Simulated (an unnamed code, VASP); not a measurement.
# YZr2: results and run times by method

The system is a crystal of composition YZr2. A run at the r²SCAN+U level (6 atoms, 4×4×4 k mesh) took 3.6 min in VASP, with 1 MPI rank on an Intel Xeon.

Starting cell: 6 atoms, space group Fd-3m, edges of 5.528 Å, angles of 60°, 19.91 Å³ per atom. Relaxation of cell and atoms, computed with the unnamed code. Settings: plane waves to 420 eV with PAW; a 4×4×4 k mesh; no spin polarisation; PBE. Result: relaxed volume 26.45 Å³/atom, no gap.

Another cell: 6 atoms, space group Fd-3m, edges of 5.667 Å, angles of 60°, 21.44 Å³ per atom. Single point, computed with VASP 6.6.1. Settings: plane waves to 550 eV with PAW (Y_sv, Zr_sv); a 4×4×4 k mesh; no spin polarisation. r²SCAN+U (U = 4 eV on Zr) took 3.6 min with 1 MPI rank on an Intel Xeon. Result: no gap, pressure 30.9 GPa.

The time of r²SCAN+U includes a first step with PBE, which took 56 s.

Each step of the r²SCAN+U run was launched with `mpirun -np 1 vasp_std > vasp.out`.

Each time is the wall time of a single run on a shared host, where other jobs can slow it. The unnamed code was a development build of December 2026. The results hold for the settings shown, and need not be converged.
